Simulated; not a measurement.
# The cost of calculations on C16H17AgN2S

C16H17AgN2S (SMILES [Ag][S]CCCCc1ccc(N=Nc2ccccc2)cc1) has 37 atoms, and is taken here as neutral and with spin multiplicity 1. A run at the RPA@PBE/def2-SVP level (386 basis functions) needed 11 s, on one NVIDIA H100 GPU and 2 threads of an AMD EPYC 7R13 (Zen 3), building on an earlier run. Every run below took under a minute.

Neighbour distances include: Ag–S 2.33 Å, C–S 1.83 Å, N–N 1.26 Å, C–N 1.41 Å. Single points, run with an electronic-structure code. Settings: no search from other starts; core potential; started from an earlier run. Hardware for each run: one NVIDIA H100 GPU and 2 threads of an AMD EPYC 7R13 (Zen 3).

| Method | Basis | Energy (hartree) | Correlation energy (hartree) | HOMO–LUMO gap (eV) | Wall time | Notes |
| --- | --- | --- | --- | --- | --- | --- |
| PBE-D4 | def2-SVP (386 functions) | −1272.88675 | – | 1.47 | 8.0 s |  |
| r²SCAN-D4 | def2-TZVP (737 functions) | −1274.49408 | – | 1.83 | 9.0 s | density fitting |
| PBE0-D4 | def2-SVP (386 functions) | −1272.96471 | – | 3.25 | 8.0 s |  |
| ωB97M-V | def2-TZVP (737 functions) | −1274.49428 | – | 6.85 | 9.5 s | density fitting |
| MP2 | def2-SVP (386 functions) | −1270.52043 | −2.91110 | – | 8.0 s | 23 frozen orbitals |
| RPA@PBE | def2-SVP (386 functions) | −1271.94299 | −4.49881 | – | 11 s | 23 frozen orbitals |

No ratio to PBE-D4/def2-SVP is drawn for the higher levels, because of different settings or a start from an earlier run.

Another geometry was used too. Neighbour distances include: Ag–S 2.35 Å, C–S 1.88 Å, N–N 1.32 Å, C–N 1.41 to 1.43 Å. The geometry need not be a minimum. Single point with forces, run with an electronic-structure code. Settings: STO-3G (143 functions); no search from other starts. PBE0-DH (37 frozen orbitals) took 5.5 s on one NVIDIA H100 GPU and 2 threads of an AMD EPYC 7R13 (Zen 3). Result: energy −6261.21247 hartree.

The RPA@PBE/def2-SVP run was launched with `dft run in.yaml --threads 2 --pin off --events-out ev --progress --plain --max-ram 32768MiB --backend cuda --devices 0, --max-vram 18GiB`.

Times are wall-clock times, each measured once on a shared host, where other jobs can slow it. Other jobs may have used the GPU too. The times of the program are those of a development build of December 2026. The results hold for the settings shown, and need not be converged.
